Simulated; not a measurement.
# C4H10O2S: results and run times by method

C4H10O2S has 17 atoms, and is taken here with a charge of +1 and with spin multiplicity 2. A run at the CCSD(T)/def2-TZVPP level (368 basis functions) finished in 4.1 min, on one NVIDIA H100 GPU and 2 threads of an AMD EPYC 7R13 (Zen 3). Every run below took under five minutes.

Neighbour distances: S–O 1.44 Å, C–S 1.78 Å, C–C 1.51 Å, C–H 1.09 Å. Single points, run with an electronic-structure code. Settings: unrestricted. Hardware for each run: one NVIDIA H100 GPU and 2 threads of an AMD EPYC 7R13 (Zen 3).

| Method | Basis | Energy (hartree) | Correlation energy (hartree) | Wall time | Notes |
| --- | --- | --- | --- | --- | --- |
| PBE-D4 | def2-TZVPP (368 functions) | −706.33314 | – | 35 s |  |
| r²SCAN-D4 | def2-TZVPP (368 functions) | −706.67207 | – | 35 s |  |
| B3LYP-D4 | def2-TZVPP (368 functions) | −706.89114 | – | 12 s |  |
| PBE0-D4 | def2-TZVPP (368 functions) | −706.37086 | – | 17 s |  |
| ωB97M-V | def2-TZVPP (368 functions) | −706.68473 | – | 22 s |  |
| B2PLYP | def2-TZVPP (368 functions) | −706.46334 | – | 34 s | 11 frozen orbitals |
| MP2 | def2-QZVPP (712 functions) | −705.74767 | −1.40177 | 39 s | 11 frozen orbitals |
| CCSD(T) | def2-TZVPP (368 functions) | −705.75681 | −1.43914 | 4.1 min | 11 frozen orbitals |

No ratio to PBE-D4/def2-TZVPP is drawn for the higher levels, because of different settings or searches for a lower state. The T1 diagnostic reaches 0.058, so coupled cluster is less dependable here than usual.

The CCSD(T)/def2-TZVPP run was launched with `dft run in.yaml --threads 2 --pin off --events-out ev --progress --plain --max-ram 32768MiB --backend cuda --devices 0, --max-vram 18GiB`.

Each time is the wall time of a single run on a shared host, where other jobs can slow it. Other jobs may have used the GPU too. The program was a development build of December 2026, and later builds may differ in speed. Unless noted, its times include a search for a lower state from other starts. The results hold for the settings shown, and need not be converged.
